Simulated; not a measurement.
SiBiH5: results and run times by method

SiBiH5 has 7 atoms, and is taken here with a charge of +1 and with spin multiplicity 2. A run at the CCSD(T)/def2-TZVPP level (162 basis functions) needed 1.8 min, on 4 threads of an Arm Neoverse N1, building on an earlier run. Every run below took under five minutes.

Neighbour distances: Si–Bi 2.69 Å, Bi–H 1.81 Å, Si–H 1.49 to 1.50 Å. Single points, computed with an electronic-structure code. Settings: unrestricted; core potential. Each run used 4 threads of an Arm Neoverse N1.

Method     Basis                       Energy (hartree)  Correlation energy (hartree)  Wall time  Notes
PBE-D4     def2-TZVP (117 functions)   −506.65368        –                             2.2 s      no search from other starts; started from an earlier run
r²SCAN-D4  def2-TZVP (117 functions)   −506.85199        –                             4.9 s      no search from other starts; started from an earlier run
PBE0-D4    def2-TZVP (117 functions)   −506.65824        –                             3.3 s
CCSD(T)    def2-TZVPP (162 functions)  −505.65069        −0.57207                      1.8 min    9 frozen orbitals; no search from other starts; started from an earlier run

No ratio to PBE-D4/def2-TZVP is drawn for r²SCAN-D4/def2-TZVP, PBE0-D4/def2-TZVP or CCSD(T)/def2-TZVPP, because of different settings or a start from an earlier run.

The CCSD(T)/def2-TZVPP run was launched with:
    dft run in.yaml --threads 4 --pin off --events-out ev --progress --plain --max-ram 3916MiB

Each time is the wall time of a single run on a host shared with other jobs, which makes it rough. The times of the program are those of a development build of December 2026. Unless noted, its times include a search for a lower state from other starts. Results belong to these settings; their convergence is not shown here.
